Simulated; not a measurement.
# The cost of calculations on GeSiH5OCl

GeSiH5OCl has 9 atoms, and is taken here with a charge of +1 and with spin multiplicity 2. A run at the CCSD(T)/def2-TZVPP level (233 basis functions) finished in 50 s, on one NVIDIA H100 GPU and 1 thread of an AMD EPYC 7R13 (Zen 3). Every run below took under five minutes.

Neighbour distances include: Ge–Cl 2.16 Å, Ge–O 1.76 Å, Si–O 1.67 Å, Ge–H 1.53 Å. The geometry need not be a minimum. Single points, computed with an electronic-structure code. Settings: unrestricted.

| Method | Basis | Energy (hartree) | Correlation energy (hartree) | Wall time | Hardware | Notes |
| --- | --- | --- | --- | --- | --- | --- |
| PBE | def2-TZVP (183 functions) | −2903.96779 | – | 20 s | 1 thread, AMD EPYC 7R13 (Zen 3) |  |
| r²SCAN | def2-TZVP (183 functions) | −2904.60258 | – | 38 s | 1 thread, AMD EPYC 7R13 (Zen 3) |  |
| B3LYP | def2-TZVP (183 functions) | −2904.78425 | – | 41 s | 1 thread, AMD EPYC 7R13 (Zen 3) |  |
| PBE0 | def2-TZVP (183 functions) | −2904.07311 | – | 32 s | 1 thread, AMD EPYC 7R13 (Zen 3) |  |
| ωB97M-V | def2-TZVP (183 functions) | −2904.48739 | – | 2.3 min | 1 thread, AMD EPYC 7R13 (Zen 3) |  |
| B2PLYP | def2-TZVP (183 functions) | −2903.96552 | – | 52 s | 1 thread, AMD EPYC 7R13 (Zen 3) | 25 frozen orbitals |
| MP2 | def2-QZVPP (436 functions) | −2902.10328 | −0.66158 | 30 s | 1 × NVIDIA H100 + 1 thread, AMD EPYC 7R13 (Zen 3) | 25 frozen orbitals |
| CCSD(T) | def2-TZVPP (233 functions) | −2902.08347 | −0.71084 | 50 s | 1 × NVIDIA H100 + 1 thread, AMD EPYC 7R13 (Zen 3) | 25 frozen orbitals |

No ratio to PBE/def2-TZVP is drawn for the higher levels, because of different hardware or settings or searches for a lower state. The T1 diagnostic reaches 0.057, so coupled cluster is less dependable here than usual.

The CCSD(T)/def2-TZVPP run was launched with `dft run in.yaml --threads 1 --pin off --events-out ev --progress --plain --max-ram 24576MiB --backend cuda --devices 0, --max-vram 18GiB`.

Times are wall-clock times, each measured once on a shared host, where other jobs can slow it. Other jobs may have used the GPU too. The times of the program are those of a development build of December 2026. Unless noted, its times include a search for a lower state from other starts. The results hold for the settings shown, and need not be converged.
